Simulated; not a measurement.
C7H6O2 at 12 levels of theory: results, times and hardware

C7H6O2 (SMILES O=C(O)c1ccccc1) has 15 atoms, and is taken here as neutral and with spin multiplicity 1. A run at the CCSD(T)/def2-TZVPP level (363 basis functions) finished in 20 s, on one NVIDIA H100 GPU and 2 threads of an AMD EPYC 7R13 (Zen 3). Every run below took under five minutes.

Neighbour distances: C–O 1.20 to 1.35 Å, C–C 1.38 to 1.48 Å, O–H 0.97 Å, C–H 1.08 Å. Single points, computed with an electronic-structure code. Hardware for each run: one NVIDIA H100 GPU and 2 threads of an AMD EPYC 7R13 (Zen 3).

Method     Basis                       Energy (hartree)  Correlation energy (hartree)  HOMO–LUMO gap (eV)  Dipole (D)  Wall time  Notes
BLYP-D4    def2-TZVPP (363 functions)  −420.89825        –                             4.19                –           7.0 s
revPBE-D4  def2-TZVPP (363 functions)  −420.92338        –                             4.14                –           6.0 s
B97M-V     def2-TZVPP (363 functions)  −420.96904        –                             4.68                –           6.5 s
r²SCAN-D4  def2-TZVPP (363 functions)  −420.77172        –                             4.59                2.04        3.7 s      also forces
HSE06-D4   def2-TZVPP (363 functions)  −420.50253        –                             5.41                –           4.9 s
PBE0-D4    def2-TZVPP (363 functions)  −420.52499        –                             6.18                –           7.0 s
ωB97X-V    def2-TZVPP (363 functions)  −420.86491        –                             10.43               –           9.0 s
PBE-QIDH   def2-TZVPP (363 functions)  −420.44282        –                             –                   –           6.0 s      9 frozen orbitals
MP2        def2-QZVPP (693 functions)  −420.16618        −1.65946                      –                   –           8.0 s      9 frozen orbitals
RPA@PBE    def2-TZVPP (363 functions)  −420.80787        −2.40720                      –                   –           6.0 s      9 frozen orbitals
CCSD(T)    def2-TZVPP (363 functions)  −420.13898        −1.64982                      –                   –           20 s       9 frozen orbitals

No ratio to BLYP-D4/def2-TZVPP is drawn for the higher levels, because of different settings or a GPU on a shared host.

Neighbour distances at the start: C–O 1.22 to 1.36 Å, C–C 1.40 to 1.49 Å, O–H 0.98 Å, C–H 1.10 Å. Geometry optimisations, run with an electronic-structure code. Hardware for each run: 4 threads of an AMD EPYC (Zen 3).

Method     Basis                      Energy (hartree)  Dipole (D)  Wall time
PBE-D4     def2-SVP (156 functions)   −420.04365        1.75        21 s
r²SCAN-D4  def2-TZVP (315 functions)  −420.76838        2.06        1.8 min
PBE0-D4    def2-TZVP (315 functions)  −420.52177        2.03        2.2 min

No ratio to PBE-D4/def2-SVP is drawn for r²SCAN-D4/def2-TZVP or PBE0-D4/def2-TZVP, since the runs differ in settings.

The CCSD(T)/def2-TZVPP run was launched with:
    dft run in.yaml --threads 2 --pin off --events-out ev --progress --plain --max-ram 32768MiB --backend cuda --devices 0, --max-vram 18GiB

Times are wall-clock times, each measured once on a host shared with other jobs, which makes it rough. Other jobs may have used the GPU too. The program was a development build of December 2026, and later builds may differ in speed. Unless noted, its times include a search for a lower state from other starts. Results belong to these settings; their convergence is not shown here.
